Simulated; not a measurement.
# The cost of calculations on SnSiH4OCl

SnSiH4OCl has 8 atoms, and is taken here as neutral and with spin multiplicity 2. A run at the r²SCAN-D4/def2-SVP level (96 basis functions) finished in 2.4 s, on 2 threads of an Intel Xeon Platinum 8375C (Ice Lake). Every run below took under ten seconds.

Neighbour distances include: Sn–Cl 2.65 Å, Si–Cl 2.09 Å, Si–O 1.59 Å, Sn–H 1.85 to 1.88 Å. Single points, run with an electronic-structure code. Settings: unrestricted. Hardware for each run: 2 threads of an Intel Xeon Platinum 8375C (Ice Lake).

| Method | Basis | Energy (hartree) | Wall time | Notes |
| --- | --- | --- | --- | --- |
| r²SCAN-D4 | def2-SVP (96 functions) | −1041.31039 | 2.4 s | no search from other starts; core potential |
| HF | STO-3G (54 functions) | −6779.58114 | 2.5 s |  |

No cost ratio is given, since the runs differ in settings.

The r²SCAN-D4/def2-SVP run was launched with `dft run input.yaml --threads 2 --pin off --max-ram 4350MiB --events-out events.jsonl --progress --plain --runs-dir runs`.

Times are wall-clock times, each measured once on a host shared with other jobs, which makes it rough. The times of the program are those of a development build of December 2026. Unless noted, its times include a search for a lower state from other starts. Results belong to these settings; their convergence is not shown here.
